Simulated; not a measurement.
# The cost of calculations on Yb6Ir

The system is a crystal of composition Yb6Ir. A run at the r²SCAN level (7 atoms, 6×6×6 k mesh) needed 6.3 min, on 1 thread of an Intel Xeon Platinum 8488C (Sapphire Rapids). Every run below took under ten minutes.

Cell: 7 atoms, space group P-31m, edges of 6.559, 6.559 and 6.224 Å, angles of 90°, 90° and 120°, 33.13 Å³ per atom. Single points with forces, stress, bands on a path, DOS, Bader charges, populations and fields on a grid, run with an electronic-structure code. Settings: a 6×6×6 k mesh; no spin polarisation. Hardware for each run: 1 thread of an Intel Xeon Platinum 8488C (Sapphire Rapids).

| Method | Basis | Gap (eV) | Pressure (GPa) | Largest force (eV/Å) | Wall time |
| --- | --- | --- | --- | --- | --- |
| PBE | PAW, 420 eV | none | 0.0 | 0.011 | 4.1 min |
| r²SCAN | PAW, 500 eV | none | −0.9 | 0.145 | 6.3 min |

No ratio is drawn from the two times, since the runs differ in settings.

The r²SCAN run was launched with `dft run input.yaml --threads 1 --pin off --max-ram 2560MiB --backend cpu --events-out ev --progress --plain --runs-dir out`.

Times are wall-clock times, each measured once on a shared host, where other jobs can slow it. The times of the program are those of a development build of December 2026. The results hold for the settings shown, and need not be converged.
